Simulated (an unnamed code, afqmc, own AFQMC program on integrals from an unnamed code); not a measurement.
# C2H6BrGeO: results and run times by method

C2H6BrGeO has 11 atoms, and is taken here as neutral and with spin multiplicity 2. A run at the CCSD(T)/def2-TZVPP level (273 basis functions) needed 25 s in the unnamed code, on one NVIDIA H100 GPU and 1 thread of an AMD EPYC 7R13 (Zen 3).

Neighbour distances include: Ge–Br 2.35 Å, Ge–O 1.78 Å, Ge–C 1.96 Å, C–O 1.40 Å. Single points, computed with the unnamed code. Settings: unrestricted. Each run used one NVIDIA H100 GPU and 1 thread of an AMD EPYC 7R13 (Zen 3).

| Method | Basis | Energy (hartree) | Correlation energy (hartree) | Wall time | Notes |
| --- | --- | --- | --- | --- | --- |
| PBE | def2-TZVP (225 functions) | −4805.41232 | – | 2.2 s |  |
| r²SCAN | def2-TZVP (225 functions) | −4806.19733 | – | 2.7 s |  |
| B3LYP | def2-TZVP (225 functions) | −4806.38453 | – | 1.7 s |  |
| PBE0 | def2-TZVP (225 functions) | −4805.56637 | – | 3.0 s |  |
| ωB97M-V | def2-TZVP (225 functions) | −4805.97292 | – | 6.0 s |  |
| B2PLYP | def2-TZVP (225 functions) | −4805.34402 | – | 5.5 s | 31 frozen orbitals |
| MP2 | def2-QZVPP (529 functions) | −4802.99560 | −0.91198 | 12 s | 31 frozen orbitals |
| CCSD(T) | def2-TZVPP (273 functions) | −4802.91345 | −0.92836 | 25 s | 31 frozen orbitals |

No ratio to PBE/def2-TZVP is drawn for the higher levels, because of different settings or searches for a lower state. A busy host probably lengthened the run of B2PLYP/def2-TZVP.

The geometry is the same as above. Single point, run with afqmc (an in-house AFQMC program). Settings: def2-SVP (136 functions); unrestricted; 31 correlated electrons; integrals made beforehand. AFQMC/CISD (phaseless, with the CISD trial state; statistical error 0.51 millihartree) result: energy −4801.96236 hartree.

The CCSD(T)/def2-TZVPP run was launched with `dft run in.yaml --threads 1 --pin off --events-out ev --progress --plain --max-ram 16896MiB --backend cuda --devices 0, --max-vram 18GiB`.

Times are wall-clock times, each measured once on a shared host, where other jobs can slow it. Other jobs may have used the GPU too. The times of the unnamed code are those of a development build of December 2026. Unless noted, its times include a search for a lower state from other starts. The results hold for the settings shown, and need not be converged.
